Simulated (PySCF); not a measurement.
How long does PBE0 take for C4H8F3O2P?

C4H8F3O2P (SMILES CP(=O)(CO)CC(F)(F)F) has 18 atoms, and is taken here as neutral and with spin multiplicity 1. An NMR calculation at the PBE0/pcSseg-1 level (217 basis functions) finished in 40 s in PySCF, on 1 thread of an Arm Neoverse V1. Every run below took under a minute.

Neighbour distances include: P–O 1.50 Å, C–P 1.80 to 1.84 Å, C–F 1.33 to 1.34 Å, C–O 1.40 Å. NMR calculations, computed with PySCF 2.14.0 (with in-house routines). Settings: pcSseg-1 (217 functions); density fitting. Each one ran with 1 thread of an Arm Neoverse V1.

Method  Mean C shielding (ppm)  Mean H shielding (ppm)  HOMO–LUMO gap (eV)  Wall time  Notes
KT2     123.2                   28.84                   6.27                59 s
PBE0    125.0                   28.72                   8.98                40 s       continuum solvent, tetrahydrofuran

No cost ratio is given, since the runs differ in settings.

Times are wall-clock times, each measured once on a shared host, where other jobs can slow it. The results hold for the settings shown, and need not be converged.
